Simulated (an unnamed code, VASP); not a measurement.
# The cost of calculations on HfW19

The system is a slab of composition HfW19. A relaxation of the atoms at the r²SCAN+rVV10 level (20 atoms, 8×8×1 k mesh) needed 4.2 min in the unnamed code, on 4 threads of an Intel Xeon 6975P-C (Granite Rapids).

Starting cell: 20 atoms, edges of 5.475, 5.475 and 20.941 Å, angles of 90°, 90° and 109.5°. Relaxation of the atoms, computed with the unnamed code. Settings: plane waves to 500 eV with PAW (an earlier set); an 8×8×1 k mesh; no spin polarisation. r²SCAN+rVV10 took 4.2 min on 4 threads of an Intel Xeon 6975P-C (Granite Rapids). Result: no gap.

Another structure of this composition: 20 atoms, edges of 5.464, 5.464 and 20.922 Å, angles of 90°, 90° and 109.5°. Single point with forces and stress, computed with VASP 6.6.1. Settings: plane waves to 400 eV with PAW (Hf_pv, W_sv); an 8×8×1 k mesh; no spin polarisation; PBEsol. Result: no gap, largest force 0.036 eV/Å.

The r²SCAN+rVV10 run was launched with `dft run input.yaml --threads 4 --pin off --max-ram 10240MiB --backend cpu --events-out ev --progress --plain --runs-dir out`.

Each time is the wall time of a single run on a host shared with other jobs, which makes it rough. The times of the unnamed code are those of a development build of December 2026. The results hold for the settings shown, and need not be converged.
